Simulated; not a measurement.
# C3H13NSi: results and run times by method

C3H13NSi has 18 atoms, and is taken here as neutral and with spin multiplicity 1. A run at the CCSD(T)/def2-TZVPP level (348 basis functions) finished in 4.1 s, on one NVIDIA H100 GPU and 4 threads of an AMD EPYC 7R13 (Zen 3). Every run below took under ten seconds.

Neighbour distances include: Si–C 1.87 Å, C–N 1.45 Å, Si–H 1.49 to 1.50 Å, N–H 1.01 Å. No bond of normal length joins CH6Si and C2H7N, which come within 2.59 Å. The geometry need not be a minimum. Single points, computed with an electronic-structure code.

| Method | Basis | Energy (hartree) | Correlation energy (hartree) | HOMO–LUMO gap (eV) | Wall time | Hardware | Notes |
| --- | --- | --- | --- | --- | --- | --- | --- |
| BLYP-D4 | def2-TZVPP (348 functions) | −466.36264 | – | – | 1.8 s | 1 × NVIDIA H100 + 4 threads, AMD EPYC 7R13 (Zen 3) |  |
| PBE-D4 | def2-TZVPP (348 functions) | −466.05277 | – | – | 1.5 s | 1 × NVIDIA H100 + 4 threads, AMD EPYC 7R13 (Zen 3) |  |
| B97M-V | def2-TZVPP (348 functions) | −466.36784 | – | – | 2.0 s | 1 × NVIDIA H100 + 4 threads, AMD EPYC 7R13 (Zen 3) |  |
| r²SCAN-D4 | def2-TZVPP (348 functions) | −466.31028 | – | – | 1.6 s | 1 × NVIDIA H100 + 4 threads, AMD EPYC 7R13 (Zen 3) |  |
| HF | STO-3G (42 functions) | −459.11257 | – | – | 0.20 s | 4 threads, AMD EPYC 7R13 (Zen 3) |  |
| B3LYP-D4 | def2-TZVPP (348 functions) | −466.50652 | – | – | 1.4 s | 1 × NVIDIA H100 + 4 threads, AMD EPYC 7R13 (Zen 3) |  |
| PBE0-D4 | def2-TZVPP (348 functions) | −466.11451 | – | 7.43 | 1.5 s | 1 × NVIDIA H100 + 4 threads, AMD EPYC 7R13 (Zen 3) |  |
| ωB97M-V | def2-TZVPP (348 functions) | −466.31014 | – | – | 1.9 s | 1 × NVIDIA H100 + 4 threads, AMD EPYC 7R13 (Zen 3) |  |
| PBE-QIDH | def2-TZVPP (348 functions) | −465.99947 | – | – | 3.4 s | 1 × NVIDIA H100 + 4 threads, AMD EPYC 7R13 (Zen 3) | 9 frozen orbitals |
| MP2 | def2-QZVPP (688 functions) | −465.59499 | −0.96044 | – | 2.7 s | 1 × NVIDIA H100 + 4 threads, AMD EPYC 7R13 (Zen 3) | 9 frozen orbitals |
| RPA@PBE | def2-TZVPP (348 functions) | −466.13729 | −1.57759 | – | 2.5 s | 1 × NVIDIA H100 + 4 threads, AMD EPYC 7R13 (Zen 3) | 9 frozen orbitals |
| CCSD(T) | def2-TZVPP (348 functions) | −465.62629 | −1.00954 | – | 4.1 s | 1 × NVIDIA H100 + 4 threads, AMD EPYC 7R13 (Zen 3) | 9 frozen orbitals |

No ratio to PBE-D4/def2-TZVPP is drawn for the higher levels, because of different settings or a GPU on a shared host.

The CCSD(T)/def2-TZVPP run was launched with `dft run in.yaml --threads 4 --pin off --events-out ev --progress --plain --max-ram 46080MiB --backend cuda --devices 0, --max-vram 37GiB`.

Each time is the wall time of a single run on a host shared with other jobs, which makes it rough. Other jobs may have used the GPU too. The program was a development build of December 2026, and later builds may differ in speed. Unless noted, its times include a search for a lower state from other starts. The results hold for the settings shown, and need not be converged.
